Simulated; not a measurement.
# Timings for C4H6O2: PBE, CCSD(T) and more

C4H6O2 (SMILES CC(=O)C(C)=O) has 12 atoms, and is taken here as neutral and with spin multiplicity 1. A run at the CCSD(T)/def2-SVP level (114 basis functions) needed 30 s, on 1 thread of an AMD EPYC 9R45 (Zen 5). Every run below took under a minute.

Neighbour distances: C–O 1.20 Å, C–C 1.49 to 1.54 Å, C–H 1.09 Å. Single points, computed with an electronic-structure code. Settings: def2-SVP (114 functions).

| Method | Energy (hartree) | Correlation energy (hartree) | HOMO–LUMO gap (eV) | Wall time | Hardware | Notes |
| --- | --- | --- | --- | --- | --- | --- |
| PBE | −305.88741 | – | 2.11 | 3.9 s | 1 thread, AMD EPYC 9R45 (Zen 5) |  |
| SVWN5 | −303.73511 | – | 2.03 | 2.6 s | 1 thread, AMD EPYC 9R45 (Zen 5) |  |
| r²SCAN | −306.07662 | – | 2.56 | 6.3 s | 1 thread, AMD EPYC 9R45 (Zen 5) |  |
| HF | −304.45634 | – | 13.14 | 2.3 s | 1 thread, AMD EPYC 9R45 (Zen 5) |  |
| B3LYP | −306.24971 | – | 4.34 | 4.5 s | 1 thread, AMD EPYC 9R45 (Zen 5) |  |
| PBE0 | −305.90270 | – | 4.82 | 4.5 s | 1 thread, AMD EPYC 9R45 (Zen 5) |  |
| MP2 | −305.35330 | −0.89696 | – | 3.3 s | 1 thread, AMD EPYC 9R45 (Zen 5) | 6 frozen orbitals |
| RPA@PBE | −305.80897 | −1.40443 | – | 6.9 s | 1 thread, Arm Neoverse V2 | 6 frozen orbitals; density fitting |
| CCSD(T) | −305.42796 | −0.97163 | – | 30 s | 1 thread, AMD EPYC 9R45 (Zen 5) | 6 frozen orbitals |

At the same numerical settings on the same kind of machine, r²SCAN took about 1.6 times as long as PBE, PBE0 about 1.2 times and MP2 about 0.85 times. A ratio under one can come from fewer iterations or a quieter host. No ratio to PBE is drawn for RPA@PBE or CCSD(T), since the runs differ in hardware or settings. MP2 gives 92 % of the correlation energy of CCSD(T).

The CCSD(T) run was launched with `dft run molecule.yaml --threads 1 --pin off --max-ram 3480MiB --events-out events.jsonl --progress --plain --runs-dir runs`.

Each time is the wall time of a single run on a host shared with other jobs, which makes it rough. The program was a development build of December 2026, and later builds may differ in speed. Unless noted, its times include a search for a lower state from other starts. Results belong to these settings; their convergence is not shown here.
